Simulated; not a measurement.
# The cost of calculations on C2H6OSn

C2H6OSn (SMILES CC[O][SnH]) has 10 atoms, and is taken here as neutral and with spin multiplicity 1. A run at the r²SCAN-D4/def2-SVP level (98 basis functions) needed 1.7 s, on 2 threads of an Arm Neoverse V1.

Neighbour distances include: Sn–O 1.99 Å, C–O 1.40 Å, C–C 1.52 Å, Sn–H 1.92 Å. Single points, run with an electronic-structure code. Each one ran with 2 threads of an Arm Neoverse V1.
- r²SCAN-D4 (def2-SVP, 98 functions; no search from other starts; core potential): 1.7 s; energy −369.20018 hartree
- HF (STO-3G, 48 functions): 0.40 s; energy −6115.38044 hartree

No ratio is drawn from the two times, since the runs differ in settings.

The r²SCAN-D4/def2-SVP run was launched with `dft run input.yaml --threads 2 --pin off --max-ram 4350MiB --events-out events.jsonl --progress --plain --runs-dir runs`.

Times are wall-clock times, each measured once on a host shared with other jobs, which makes it rough. The program was a development build of December 2026, and later builds may differ in speed. Unless noted, its times include a search for a lower state from other starts. The results hold for the settings shown, and need not be converged.
